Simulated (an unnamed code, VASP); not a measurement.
# What PBE and r²SCAN cost for SbN2H6F5

The system is a periodic cell of composition SbN2H6F5. A run at the r²SCAN level (56 atoms, 4×2×3 k mesh) finished in 6.8 min in VASP, on one NVIDIA H100 GPU and 4 MPI ranks on an AMD EPYC 7R13 (Zen 3).

Starting cell: 56 atoms, space group Pnma, edges of 5.649, 12.880 and 7.039 Å, angles of 90°, 9.15 Å³ per atom. Relaxation of the atoms, run with the unnamed code. Further output: populations and field gradients. Settings: plane waves to 420 eV with PAW; a 4×2×3 k mesh; no spin polarisation; PBE. Result: gap 5.03 eV.

Cell: 56 atoms, space group Pnma, edges of 5.649, 12.880 and 7.039 Å, angles of 90°, 9.15 Å³ per atom. Single point with forces, stress and field gradients, computed with VASP 6.6.1. Settings: plane waves to 580 eV with PAW (F, H, N, Sb); a 4×2×3 k mesh; no spin polarisation. r²SCAN took 6.8 min on one NVIDIA H100 GPU and 4 MPI ranks on an AMD EPYC 7R13 (Zen 3). Result: gap 5.42 eV, pressure −2.8 GPa, largest force 0.584 eV/Å.

The forces show that the atoms are well away from equilibrium. The time of r²SCAN includes a first step with PBE, which took 2.9 min. A busy host probably lengthened the run of r²SCAN.

Each step of the r²SCAN run was launched with `mpirun -np 4 vasp_std > vasp.out`.

Times are wall-clock times, each measured once on a shared host, where other jobs can slow it. Other jobs may have used the GPU too. The unnamed code was a development build of December 2026. Gaps are read on the k mesh, which can miss the band edges. Results belong to these settings; their convergence is not shown here.
